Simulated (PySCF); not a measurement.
# Timings for C2H7F3N2Si: CAM-B3LYP and PBE0

C2H7F3N2Si (SMILES N[SiH2]NCC(F)(F)F) has 15 atoms, and is taken here as neutral and with spin multiplicity 1. An NMR calculation at the PBE0/pcSseg-1 level (178 basis functions) needed 44 s in PySCF, on 1 thread of an Arm Neoverse N1. Every run below took under five minutes.

Neighbour distances include: Si–N 1.72 to 1.73 Å, C–F 1.34 Å, C–N 1.43 Å, C–C 1.53 Å. NMR calculation with field gradients, run with PySCF 2.14.0 (with in-house routines). Settings: pcSseg-1 (178 functions); density fitting. PBE0 took 44 s on 1 thread of an Arm Neoverse N1. Result: mean C shielding 94.6 ppm, mean H shielding 29.11 ppm, HOMO–LUMO gap 8.22 eV.

Another geometry was used too. Neighbour distances include: Si–N 1.72 to 1.74 Å, C–F 1.34 Å, C–N 1.43 Å, C–C 1.52 Å. TDDFT calculation with polarisability, run with PySCF 2.14.0 (with in-house routines). Settings: def2-SVPD (229 functions); density fitting; continuum solvent, methanol. CAM-B3LYP (6 singlets) took 85 s on 1 thread of an Arm Neoverse N1. Result: lowest singlet excitation 6.71 eV, HOMO–LUMO gap 9.86 eV.

Each time is the wall time of a single run on a host shared with other jobs, which makes it rough. Results belong to these settings; their convergence is not shown here.
